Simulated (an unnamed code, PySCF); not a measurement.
What PBE and M06-2X cost for C2H3ClF

C2H3ClF (SMILES C[C](F)Cl) has 7 atoms, and is taken here as neutral and with spin multiplicity 2. A run at the M06-2X/def2-TZVP level (148 basis functions) took 15 s in PySCF, on 1 thread of an Arm Neoverse V1.

Neighbour distances: C–Cl 1.73 Å, C–F 1.33 Å, C–C 1.48 Å, C–H 1.10 to 1.11 Å. Single points, computed with PySCF 2.14.0 (with in-house routines). Settings: unrestricted; density fitting. Each run used 1 thread of an Arm Neoverse V1.

Method      Basis                       Energy (hartree)  Dipole (D)  Wall time
PBE-D3(BJ)  ma-def2-SVP (91 functions)  −637.35583        1.85        2.9 s
M06-2X      def2-TZVP (148 functions)   −637.99939        1.86        15 s

No cost ratio is given, since the runs differ in settings.

Another geometry was used too. Neighbour distances: C–Cl 1.78 Å, C–F 1.35 Å, C–C 1.50 Å, C–H 1.09 Å. Single point, computed with the unnamed code. Settings: STO-3G (27 functions); unrestricted; CCSD(T) (8 frozen orbitals). Result: energy −629.28344 hartree, correlation energy −0.15526 hartree.

The CCSD(T)/STO-3G run was launched with:
    dft run job.yaml --threads 1 --pin off --max-ram 2610MiB --events-out events.jsonl --progress --plain --runs-dir runs

Times are wall-clock times, each measured once on a host shared with other jobs, which makes it rough. The unnamed code was a development build of December 2026. The results hold for the settings shown, and need not be converged.
